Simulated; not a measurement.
# C2H4Si2: results and run times by method

C2H4Si2 (SMILES C1=[SiH][Si]C1) has 8 atoms, and is taken here as neutral and with spin multiplicity 1. A run at the r²SCAN-D4/def2-SVP level (84 basis functions) took 2.5 s, on 2 threads of an Intel Xeon at 2.5 GHz (Skylake/Cascade Lake). Every run below took under ten seconds.

Neighbour distances include: Si–Si 2.26 Å, Si–C 1.81 to 1.96 Å, C–C 1.48 Å, Si–H 1.48 Å. Single points, run with an electronic-structure code. Each one ran with 2 threads of an Intel Xeon at 2.5 GHz (Skylake/Cascade Lake).
- r²SCAN-D4 (def2-SVP, 84 functions; no search from other starts): 2.5 s; energy −657.14973 hartree
- HF (STO-3G, 32 functions): 0.37 s; energy −648.17157 hartree

No ratio is drawn from the two times, since the runs differ in settings.

The r²SCAN-D4/def2-SVP run was launched with `dft run input.yaml --threads 2 --pin off --max-ram 4350MiB --events-out events.jsonl --progress --plain --runs-dir runs`.

Each time is the wall time of a single run on a shared host, where other jobs can slow it. The times of the program are those of a development build of December 2026. Unless noted, its times include a search for a lower state from other starts. The results hold for the settings shown, and need not be converged.
